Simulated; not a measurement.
# GeSi30: results and run times by method

The system is a supercell of composition GeSi30 with a charge of +2 per cell. A run at the HSE06 level (31 atoms, 1×1×1 shifted k mesh) needed 7.7 s, on 8 threads of an AMD EPYC 9R45 (Zen 5), building on an earlier run. Every run below took under ten seconds.

Cell: 31 atoms, edges of 9.474 Å, angles of 109.5°, 21.12 Å³ per atom. Single points with forces, run with an electronic-structure code. Settings: a 1×1×1 shifted k mesh; no spin polarisation. Each run used 8 threads of an AMD EPYC 9R45 (Zen 5).
- LDA (plane waves to 420 eV with PAW (an earlier set)): 1.2 s; gap 1.22 eV, largest force 0.174 eV/Å
- PBE (plane waves to 550 eV with PAW (an earlier set)): 3.4 s; gap 1.26 eV, largest force 0.012 eV/Å
- r²SCAN (plane waves to 500 eV with PAW (an earlier set)): 2.3 s; gap 1.40 eV, largest force 0.158 eV/Å
- HSE06 (plane waves to 420 eV with PAW (an earlier set); started from an earlier run; also populations and analysis of states): 7.7 s; largest force 0.141 eV/Å

No ratio to PBE is drawn for r²SCAN or HSE06, since the runs differ in settings. At one k point in this cell, the results of HSE06 may be off.

The HSE06 run was launched with `dft run input.yaml --threads 8 --pin off --max-ram 18841MiB --backend cpu --events-out ev --progress --plain --runs-dir out`.

Times are wall-clock times, each measured once on a shared host, where other jobs can slow it. The program was a development build of December 2026, and later builds may differ in speed. Gaps lie between the cell's highest filled and lowest empty level on the k mesh. The 1×1×1 mesh is coarse, and a denser one would cost more. Results belong to these settings; their convergence is not shown here.
